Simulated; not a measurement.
# Timings for SiNH3OClF: r²SCAN and PBE0

SiNH3OClF (SMILES N[Si](O)(F)Cl) has 8 atoms, and is taken here as neutral and with spin multiplicity 3, which need not be its ground state. A run at the PBE0/def2-TZVPD level (233 basis functions) took 26 s, on 1 thread of an Intel Xeon Platinum 8259CL (Cascade Lake). Every run below took under a minute.

Neighbour distances include: Si–Cl 2.06 Å, Si–F 1.62 Å, Si–O 1.64 Å, Si–N 1.69 Å. Single point, computed with an electronic-structure code. Settings: def2-TZVPD (233 functions); unrestricted. PBE0 took 26 s on 1 thread of an Intel Xeon Platinum 8259CL (Cascade Lake). Result: energy −980.92091 hartree.

Another geometry was used too. Neighbour distances include: Si–Cl 2.00 Å, Si–F 1.61 Å, Si–O 1.62 Å, Si–N 1.70 Å. Single point, run with an electronic-structure code. Settings: def2-SVP (93 functions); unrestricted; no search from other starts. r²SCAN-D4 took 5.1 s on 1 thread of an Intel Xeon Platinum 8259CL (Cascade Lake). Result: energy −980.68093 hartree.

The PBE0/def2-TZVPD run was launched with `dft run input.yaml --threads 1 --pin off --max-ram 2610MiB --events-out events.jsonl --progress --plain --runs-dir runs`.

Each time is the wall time of a single run on a host shared with other jobs, which makes it rough. The program was a development build of December 2026, and later builds may differ in speed. Unless noted, its times include a search for a lower state from other starts. The results hold for the settings shown, and need not be converged.
